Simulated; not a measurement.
# CuPNH2F3: results and run times by method

CuPNH2F3 (SMILES [NH2][Cu-][P+](F)(F)F) has 8 atoms, and is taken here as neutral and with spin multiplicity 1. A geometry optimisation at the CAM-B3LYP-D4/def2-SVP level (115 basis functions) took 89 s, on 1 thread of an Arm Neoverse V1.

Neighbour distances at the start: Cu–P 2.10 Å, Cu–N 1.80 Å, P–F 1.60 to 1.61 Å, N–H 1.03 Å. Geometry optimisations, computed with an electronic-structure code. Settings: def2-SVP (115 functions). Hardware for each run: 1 thread of an Arm Neoverse V1.
- PBE-D4: 38 s; energy −2336.09556 hartree, dipole 0.86 D
- CAM-B3LYP-D4: 89 s; energy −2336.84979 hartree, dipole 1.81 D

No ratio is drawn from the two times, because of possibly different numbers of steps.

The CAM-B3LYP-D4 run was launched with `dft run input.yaml --threads 1 --pin off --max-ram 2560MiB --backend cpu --events-out ev --progress --plain --runs-dir out`.

Each time is the wall time of a single run on a shared host, where other jobs can slow it. The times of the program are those of a development build of December 2026. Unless noted, its times include a search for a lower state from other starts. The results hold for the settings shown, and need not be converged.
